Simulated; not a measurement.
Timings for Ga5Sb3As2: PBE and r²SCAN

The system is a crystal of composition Ga5Sb3As2. A run at the r²SCAN level (10 atoms, 12×12×12 k mesh) finished in 22 min, on 4 threads of an Intel Xeon at 2.5 GHz (Skylake/Cascade Lake).

Cell: 10 atoms, space group I-4m2, edges of 15.378 Å, angles of 164.1°, 164.1° and 22.6°, 27.42 Å³ per atom. Single points with forces, stress, bands on a path, DOS, Bader charges, populations and fields on a grid, run with an electronic-structure code. Settings: a 12×12×12 k mesh; no spin polarisation. Each one ran with 4 threads of an Intel Xeon at 2.5 GHz (Skylake/Cascade Lake).

Method  Basis        Gap (eV)  Pressure (GPa)  Largest force (eV/Å)  Wall time
PBE     PAW, 420 eV  none      0.0             0.001                 13 min
r²SCAN  PAW, 500 eV  none      −2.2            0.017                 22 min

No ratio is drawn from the two times, since the runs differ in settings.

The r²SCAN run was launched with:
    dft run input.yaml --threads 4 --pin off --max-ram 8192MiB --backend cpu --events-out ev --progress --plain --runs-dir out

Each time is the wall time of a single run on a shared host, where other jobs can slow it. The times of the program are those of a development build of December 2026. Results belong to these settings; their convergence is not shown here.
